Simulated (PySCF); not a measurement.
What ωB97X and PBE0 cost for CH3CaP

CH3CaP has 6 atoms, and is taken here with a charge of +2 and with spin multiplicity 1. An NMR calculation at the PBE0/pcSseg-1 level (94 basis functions) needed 1.7 s in PySCF, on 1 thread of an AMD EPYC 9B45 (Zen 5). Every run below took under ten seconds.

Neighbour distances: Ca–P 2.83 Å, C–P 1.66 Å, P–H 1.42 Å, C–H 1.10 Å. NMR calculation, run with PySCF 2.14.0 (with in-house routines). Settings: pcSseg-1 (94 functions); density fitting. PBE0 took 1.7 s on 1 thread of an AMD EPYC 9B45 (Zen 5). Result: mean C shielding −43.8 ppm, mean H shielding 21.27 ppm, HOMO–LUMO gap 4.91 eV.

The geometry is the same as above. Single point, run with PySCF 2.14.0 (with in-house routines). Settings: def2-TZVP (122 functions); density fitting. ωB97X-D3(BJ) took 1.4 s on 1 thread of an AMD EPYC 9B45 (Zen 5). Result: energy −1058.27225 hartree, HOMO–LUMO gap 9.04 eV.

Each time is the wall time of a single run on a shared host, where other jobs can slow it. Results belong to these settings; their convergence is not shown here.
